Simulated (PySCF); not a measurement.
Timings for CH10NSi3: revPBE and PBE0

CH10NSi3 (SMILES [SiH3]C[SiH2][N-][SiH3]) has 15 atoms, and is taken here with a charge of −1 and with spin multiplicity 1. An NMR calculation at the PBE0/pcSseg-1 level (156 basis functions) finished in 29 s in PySCF, on 1 thread of an Arm Neoverse N1. Every run below took under a minute.

Neighbour distances: Si–N 1.66 to 1.67 Å, Si–C 1.86 to 1.92 Å, Si–H 1.47 to 1.50 Å, C–H 1.09 Å. NMR calculations with field gradients, run with PySCF 2.14.0 (with in-house routines). Settings: density fitting. Hardware for each run: 1 thread of an Arm Neoverse N1.

Method  Basis                     Mean C shielding (ppm)  Mean H shielding (ppm)  HOMO–LUMO gap (eV)  Wall time  Notes
revPBE  IGLO-II (209 functions)   186.7                   27.97                   4.09                47 s       also a triplet excitation
PBE0    pcSseg-1 (156 functions)  189.7                   27.98                   5.92                29 s

No cost ratio is given, since the runs differ in settings.

Each time is the wall time of a single run on a shared host, where other jobs can slow it. Results belong to these settings; their convergence is not shown here.
